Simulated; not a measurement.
# The cost of calculations on NaTlSe2

The system is a crystal of composition NaTlSe2. A run at the r²SCAN level (8 atoms, 6×4×4 k mesh) needed 69 s, on 2 threads of an Arm Neoverse V2. Every run below took under five minutes.

Cell: 8 atoms, space group Pmn2_1, edges of 4.501, 9.972 and 5.726 Å, angles of 90°, 32.12 Å³ per atom. Single points with forces, stress and bands on a path, run with an electronic-structure code. Settings: a 6×4×4 k mesh; no spin polarisation. Each one ran with 2 threads of an Arm Neoverse V2.
- PBE (plane waves to 420 eV with PAW): 29 s; gap 0.28 eV, pressure 1.2 GPa, largest force 0.231 eV/Å
- r²SCAN (plane waves to 500 eV with PAW): 69 s; gap 0.53 eV, pressure 0.0 GPa, largest force 0.001 eV/Å

No ratio is drawn from the two times, since the runs differ in settings.

The r²SCAN run was launched with `dft run input.yaml --threads 2 --pin off --max-ram 3686MiB --backend cpu --events-out ev --progress --plain --runs-dir out`.

Each time is the wall time of a single run on a shared host, where other jobs can slow it. The program was a development build of December 2026, and later builds may differ in speed. Gaps are read on the k mesh, which can miss the band edges. Results belong to these settings; their convergence is not shown here.
